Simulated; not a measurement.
# Timings for B5SiH7: PBE, CCSD(T) and more

B5SiH7 has 13 atoms, and is taken here with a charge of −2 and with spin multiplicity 1. A run at the CCSD(T)/def2-SVPD level (180 basis functions) took 42 s, on 4 threads of an Arm Neoverse V1, building on an earlier run.

Neighbour distances: B–Si 1.94 Å, B–B 1.69 to 1.82 Å, Si–H 1.55 Å, B–H 1.23 Å. Single points, computed with an electronic-structure code. Settings: no search from other starts. Each one ran with 4 threads of an Arm Neoverse V1.

| Method | Basis | Energy (hartree) | Correlation energy (hartree) | HOMO–LUMO gap (eV) | Wall time | Notes |
| --- | --- | --- | --- | --- | --- | --- |
| PBE-D4 | def2-TZVPD (291 functions) | −417.57068 | – | 1.52 | 5.5 s | started from an earlier run; also forces |
| revPBE-D4 | def2-TZVPD (291 functions) | −417.87130 | – | 1.41 | 4.4 s | started from an earlier run |
| r²SCAN-D4 | def2-TZVPD (291 functions) | −417.81053 | – | 2.24 | 8.5 s | started from an earlier run |
| HF | STO-3G (41 functions) | −411.06395 | – | 14.43 | 0.20 s |  |
| PBE0-D4 | def2-TZVPD (291 functions) | −417.62745 | – | 2.74 | 8.0 s | started from an earlier run |
| ωB97X-V | def2-TZVPD (291 functions) | −417.83792 | – | 5.77 | 17 s | started from an earlier run |
| PBE-QIDH | def2-TZVPD (291 functions) | −417.49593 | – | – | 11 s | 10 frozen orbitals; started from an earlier run |
| MP2 | def2-TZVPD (291 functions) | −417.00199 | −0.72562 | – | 7.0 s | 10 frozen orbitals; started from an earlier run |
| CCSD(T) | def2-SVPD (180 functions) | −416.78197 | −0.72875 | – | 42 s | 10 frozen orbitals; started from an earlier run |

No ratio to PBE-D4/def2-TZVPD is drawn for the higher levels, since the runs differ in settings. The highest filled level lies above zero in at least one run, where the extra charge is then held only by the finite basis.

The CCSD(T)/def2-SVPD run was launched with `dft run in.yaml --threads 4 --pin off --events-out ev --progress --plain --max-ram 4787MiB`.

Each time is the wall time of a single run on a host shared with other jobs, which makes it rough. The program was a development build of December 2026, and later builds may differ in speed. Results belong to these settings; their convergence is not shown here.
